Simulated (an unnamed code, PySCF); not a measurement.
C4H9FSi at 4 levels of theory: results, times and hardware

C4H9FSi (SMILES FC1CC[SiH2]C1) has 15 atoms, and is taken here as neutral and with spin multiplicity 1. A run at the CCSD(T)/def2-SVP level (133 basis functions) finished in 14 s in the unnamed code, on 4 threads of an Arm Neoverse V2.

Neighbour distances include: Si–C 1.92 Å, C–F 1.41 Å, C–C 1.53 to 1.55 Å, Si–H 1.50 to 1.51 Å. Single points, run with the unnamed code. Each one ran with 4 threads of an Arm Neoverse V2.

Method   Basis                       Energy (hartree)  Correlation energy (hartree)  Wall time  Notes
MP2      def2-TZVPP (323 functions)  −546.25437        −1.05609                      5.4 s      10 frozen orbitals
CCSD(T)  def2-SVP (133 functions)    −545.73723        −0.93576                      14 s       10 frozen orbitals

No cost ratio is given, since the runs differ in settings.

Another geometry was used too. Neighbour distances include: Si–C 1.91 Å, C–F 1.39 Å, C–C 1.52 to 1.53 Å, Si–H 1.46 Å. NMR calculation with field gradients, run with PySCF 2.14.0 (with in-house routines). Settings: pcSseg-1 (154 functions); density fitting; PBE0. Result: mean C shielding 147.4 ppm, mean H shielding 29.29 ppm, HOMO–LUMO gap 9.18 eV.

Neighbour distances include: Si–C 1.91 Å, C–F 1.39 Å, C–C 1.52 to 1.53 Å, Si–H 1.46 Å. Single point, computed with the unnamed code. Settings: def2-SVP (133 functions); no search from other starts. r²SCAN-D4 took 1.5 s on 4 threads of an Arm Neoverse V2. Result: energy −546.73082 hartree.

The CCSD(T)/def2-SVP run was launched with:
    dft run input.yaml --threads 4 --pin off --max-ram 7830MiB --events-out events.jsonl --progress --plain --runs-dir runs

Times are wall-clock times, each measured once on a host shared with other jobs, which makes it rough. The times of the unnamed code are those of a development build of December 2026. Unless noted, its times include a search for a lower state from other starts. The results hold for the settings shown, and need not be converged.
